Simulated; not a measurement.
How long does CCSD(T) take for C2H4F2O?

C2H4F2O (SMILES COC(F)F) has 9 atoms, and is taken here as neutral and with spin multiplicity 3, which need not be its ground state. A run at the CCSD(T)/cc-pVDZ level (90 basis functions) needed 3.3 min, on 1 thread of an Arm Neoverse V2. Every run below took under ten minutes.

Neighbour distances: C–F 1.34 to 1.36 Å, C–O 1.35 to 1.42 Å, C–H 1.09 to 1.10 Å. Single points, computed with an electronic-structure code. Settings: cc-pVDZ (90 functions); unrestricted. Each one ran with 1 thread of an Arm Neoverse V2.

Method   Energy (hartree)  Correlation energy (hartree)  Wall time  Notes
BLYP     −353.14656        –                             17 s
PBE      −352.85184        –                             18 s
r²SCAN   −353.05015        –                             40 s
HF       −351.47542        –                             12 s
B3LYP    −353.20751        –                             32 s
PBE0     −352.84794        –                             29 s
ωB97M-V  −353.08407        –                             4.9 min
B2PLYP   −352.89869        –                             29 s       5 frozen orbitals
MP2      −352.28264        −0.80722                      10 s       5 frozen orbitals
RPA@PBE  −352.69671        −1.30567                      33 s       5 frozen orbitals
CCSD(T)  −352.35401        −0.87859                      3.3 min    5 frozen orbitals

No ratio to PBE is drawn for the higher levels, because of different settings or searches for a lower state. MP2 gives 92 % of the correlation energy of CCSD(T).

The CCSD(T) run was launched with:
    dft run input.yaml --threads 1 --pin off --max-ram 2610MiB --events-out events.jsonl --progress --plain --runs-dir runs

Times are wall-clock times, each measured once on a shared host, where other jobs can slow it. The times of the program are those of a development build of December 2026. Unless noted, its times include a search for a lower state from other starts. The results hold for the settings shown, and need not be converged.
